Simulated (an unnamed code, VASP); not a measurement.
# What PBE and HSE06 cost for InAl3As4

The system is a crystal of composition InAl3As4. A run at the HSE06 level (8 atoms, 4×2×2 k mesh) took 60 s in the unnamed code, on 4 threads of an Intel Xeon Platinum 8488C (Sapphire Rapids).

Cell: 8 atoms, space group Amm2, edges of 4.089, 7.081 and 7.081 Å, angles of 70.6°, 90° and 90°, 24.17 Å³ per atom. Single points with forces, stress and bands on a path, computed with the unnamed code. Settings: no spin polarisation. Each one ran with 4 threads of an Intel Xeon Platinum 8488C (Sapphire Rapids).

| Method | Basis | k mesh | Gap (eV) | Pressure (GPa) | Largest force (eV/Å) | Wall time | Notes |
| --- | --- | --- | --- | --- | --- | --- | --- |
| PBE | PAW, 420 eV | 6×4×4 | 1.17 | 1.9 | 0.057 | 11 s |  |
| r²SCAN | PAW, 500 eV | 6×4×4 | 1.59 | 0.0 | 0.002 | 8.9 s |  |
| HSE06 | PAW, 420 eV | 4×2×2 | 1.87 | 0.1 | 0.033 | 60 s |  |
| PBE0 | PAW, 420 eV | 4×2×2 | 2.53 | 0.0 | 0.041 | 61 s | also fields on a grid |

No ratio to PBE is drawn for r²SCAN, HSE06 or PBE0, since the runs differ in settings.

Starting cell: 8 atoms, space group Amm2, edges of 4.129, 7.148 and 7.148 Å, angles of 70.6°, 90° and 90°, 24.87 Å³ per atom. Relaxation of cell and atoms, run with VASP 6.6.1. Settings: plane waves to 550 eV with PAW (Al, As, In_d); a 6×4×4 k mesh; no spin polarisation. r²SCAN result: relaxed volume 24.16 Å³/atom, gap 1.58 eV.

The HSE06 run was launched with `dft run input.yaml --threads 4 --pin off --max-ram 6451MiB --backend cpu --events-out ev --progress --plain --runs-dir out`.

Times are wall-clock times, each measured once on a shared host, where other jobs can slow it. The unnamed code was a development build of December 2026, and later builds may differ in speed. Gaps are read on the k mesh, which can miss the band edges. Results belong to these settings; their convergence is not shown here.
